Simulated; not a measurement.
# How long does CCSD(T) take for C2H6B2O?

C2H6B2O (SMILES BBC(C)=O) has 11 atoms, and is taken here as neutral and with spin multiplicity 1. A run at the CCSD(T)/def2-TZVPP level (239 basis functions) needed 13 min, on 2 threads of an Arm Neoverse V1.

Neighbour distances include: C–O 1.22 Å, C–C 1.49 Å, B–C 1.57 Å, B–B 1.63 Å. Single points, run with an electronic-structure code. Each one ran with 2 threads of an Arm Neoverse V1.

| Method | Basis | Energy (hartree) | Correlation energy (hartree) | HOMO–LUMO gap (eV) | Dipole (D) | Wall time | Notes |
| --- | --- | --- | --- | --- | --- | --- | --- |
| BLYP-D4 | def2-TZVPP (239 functions) | −204.70045 | – | 3.05 | – | 3.1 s |  |
| revPBE-D4 | def2-TZVPP (239 functions) | −204.72295 | – | 3.05 | – | 2.9 s |  |
| B97M-V | def2-TZVPP (239 functions) | −204.76391 | – | 3.56 | – | 14 s |  |
| r²SCAN-D4 | def2-TZVPP (239 functions) | −204.63779 | – | 3.52 | 2.59 | 6.5 s | also forces |
| HF | aug-cc-pVTZ (368 functions) | −203.47668 | – | – | 3.15 | 12 s | also forces |
| HSE06-D4 | def2-TZVPP (239 functions) | −204.49646 | – | 4.47 | – | 4.3 s |  |
| LC-ωPBE | def2-TZVPP (239 functions) | −204.61083 | – | 10.21 | – | 3.7 s |  |
| PBE0-D4 | def2-TZVPP (239 functions) | −204.50891 | – | 5.25 | – | 3.9 s |  |
| PBE-QIDH | def2-TZVPP (239 functions) | −204.46674 | – | – | – | 8.5 s | 5 frozen orbitals |
| MP2 | def2-QZVPP (465 functions) | −204.29324 | −0.80228 | – | – | 36 s | 5 frozen orbitals |
| RPA@PBE | def2-TZVPP (239 functions) | −204.69852 | −1.28081 | – | – | 9.0 s | 5 frozen orbitals |
| CCSD(T) | def2-TZVPP (239 functions) | −204.30940 | −0.82786 | – | – | 13 min | 5 frozen orbitals |

On like hardware and at like settings, PBE-QIDH/def2-TZVPP took about 2.7 times as long as BLYP-D4/def2-TZVPP, RPA@PBE/def2-TZVPP about 2.9 times and CCSD(T)/def2-TZVPP about 250 times. No ratio to BLYP-D4/def2-TZVPP is drawn for r²SCAN-D4/def2-TZVPP or MP2/def2-QZVPP, since the runs differ in settings.

The CCSD(T)/def2-TZVPP run was launched with `dft run in.yaml --threads 2 --pin off --events-out ev --progress --plain --max-ram 4352MiB`.

Times are wall-clock times, each measured once on a shared host, where other jobs can slow it. The times of the program are those of a development build of December 2026. Unless noted, its times include a search for a lower state from other starts. The results hold for the settings shown, and need not be converged.
